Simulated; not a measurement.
# LiSiNH2O at 2 levels of theory: results, times and hardware

LiSiNH2O (SMILES N[Si+]1[Li-][O]1) has 6 atoms, and is taken here as neutral and with spin multiplicity 1. A run at the r²SCAN-D4/def2-SVP level (65 basis functions) finished in 1.4 s, on 1 thread of an Arm Neoverse V2. Every run below took under ten seconds.

Neighbour distances include: Si–O 1.57 Å, Si–N 1.72 Å, Li–Si 2.46 Å, Li–O 1.68 Å. Single points, run with an electronic-structure code. Each one ran with 1 thread of an Arm Neoverse V2.
- r²SCAN-D4 (def2-SVP, 65 functions; no search from other starts): 1.4 s; energy −427.97779 hartree
- HF (STO-3G, 26 functions): 0.10 s; energy −421.71502 hartree

No ratio is drawn from the two times, since the runs differ in settings.

The r²SCAN-D4/def2-SVP run was launched with `dft run input.yaml --threads 1 --pin off --max-ram 2610MiB --events-out events.jsonl --progress --plain --runs-dir runs`.

Times are wall-clock times, each measured once on a host shared with other jobs, which makes it rough. The times of the program are those of a development build of December 2026. Unless noted, its times include a search for a lower state from other starts. Results belong to these settings; their convergence is not shown here.
